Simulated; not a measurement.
# CH5FN2O at 11 levels of theory: results, times and hardware

CH5FN2O (SMILES NC(N)(O)F) has 10 atoms, and is taken here as neutral and with spin multiplicity 1. A run at the CCSD(T)/def2-TZVPP level (225 basis functions) took 1.9 min, on 4 threads of an Arm Neoverse V1.

Neighbour distances include: C–F 1.38 Å, C–O 1.40 Å, C–N 1.42 Å, O–H 0.96 Å. Single points, run with an electronic-structure code. Hardware for each run: 4 threads of an Arm Neoverse V1.

| Method | Basis | Energy (hartree) | Correlation energy (hartree) | HOMO–LUMO gap (eV) | Dipole (D) | Wall time | Notes |
| --- | --- | --- | --- | --- | --- | --- | --- |
| LDA | def2-TZVPP (225 functions) | −323.42690 | – | 6.01 | – | 0.95 s |  |
| BLYP-D4 | def2-TZVPP (225 functions) | −325.78350 | – | 5.82 | – | 1.5 s |  |
| B97M-V | def2-TZVPP (225 functions) | −325.76762 | – | 6.72 | – | 6.0 s |  |
| r²SCAN-D4 | def2-TZVPP (225 functions) | −325.68888 | – | 7.11 | 2.35 | 3.7 s | also forces |
| CAM-B3LYP-D4 | def2-TZVPP (225 functions) | −325.74133 | – | 10.67 | – | 2.5 s |  |
| HSE06-D4 | def2-TZVPP (225 functions) | −325.49184 | – | 7.67 | – | 2.2 s |  |
| PBE0-D4 | def2-TZVPP (225 functions) | −325.50726 | – | 8.45 | – | 2.0 s |  |
| PBE-QIDH | def2-TZVPP (225 functions) | −325.46072 | – | – | – | 4.0 s | 5 frozen orbitals |
| MP2 | def2-QZVPP (435 functions) | −325.31925 | −1.16674 | – | – | 17 s | 5 frozen orbitals |
| RPA@PBE | def2-TZVPP (225 functions) | −325.74512 | −1.66316 | – | – | 4.0 s | 5 frozen orbitals |
| CCSD(T) | def2-TZVPP (225 functions) | −325.27815 | −1.14037 | – | – | 1.9 min | 5 frozen orbitals |

At the same numerical settings on the same kind of machine, PBE-QIDH/def2-TZVPP took about 2.7 times as long as BLYP-D4/def2-TZVPP, RPA@PBE/def2-TZVPP about 2.7 times and CCSD(T)/def2-TZVPP about 76 times. No ratio to BLYP-D4/def2-TZVPP is drawn for r²SCAN-D4/def2-TZVPP or MP2/def2-QZVPP, since the runs differ in settings.

The CCSD(T)/def2-TZVPP run was launched with `dft run in.yaml --threads 4 --pin off --events-out ev --progress --plain --max-ram 10444MiB`.

Each time is the wall time of a single run on a host shared with other jobs, which makes it rough. The program was a development build of December 2026, and later builds may differ in speed. Unless noted, its times include a search for a lower state from other starts. Results belong to these settings; their convergence is not shown here.
